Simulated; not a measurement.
# C3H11BO at 2 levels of theory: results, times and hardware

C3H11BO has 16 atoms, and is taken here as neutral and with spin multiplicity 1. A geometry optimisation at the B3LYP/cc-pVDZ level (125 basis functions) needed 80 s, on 4 threads of an Arm Neoverse V2. Every run below took under five minutes.

Neighbour distances at the start: B–C 1.58 to 1.59 Å, O–H 0.97 to 0.99 Å, C–H 1.10 to 1.11 Å. No bond of normal length joins C3H9B and H2O, which come within 2.20 Å. Geometry optimisation, computed with an electronic-structure code. Settings: cc-pVDZ (125 functions). B3LYP took 80 s on 4 threads of an Arm Neoverse V2. Result: energy −221.04556 hartree, dipole 3.06 D.

Neighbour distances at the start: B–C 1.58 to 1.60 Å, O–H 0.97 to 0.98 Å, C–H 1.11 to 1.12 Å. No bond of normal length joins C3H9B and H2O, which come within 2.25 Å. Geometry optimisation, run with an electronic-structure code. Settings: def2-SVP (125 functions). BLYP took 27 s on 4 threads of an Arm Neoverse N1. Result: energy −220.73734 hartree, dipole 2.89 D.

The B3LYP/cc-pVDZ run was launched with `dft run input.yaml --threads 4 --pin off --max-ram 5120MiB --backend cpu --events-out ev --progress --plain --runs-dir out`.

Times are wall-clock times, each measured once on a shared host, where other jobs can slow it. The program was a development build of December 2026, and later builds may differ in speed. Unless noted, its times include a search for a lower state from other starts. The results hold for the settings shown, and need not be converged.
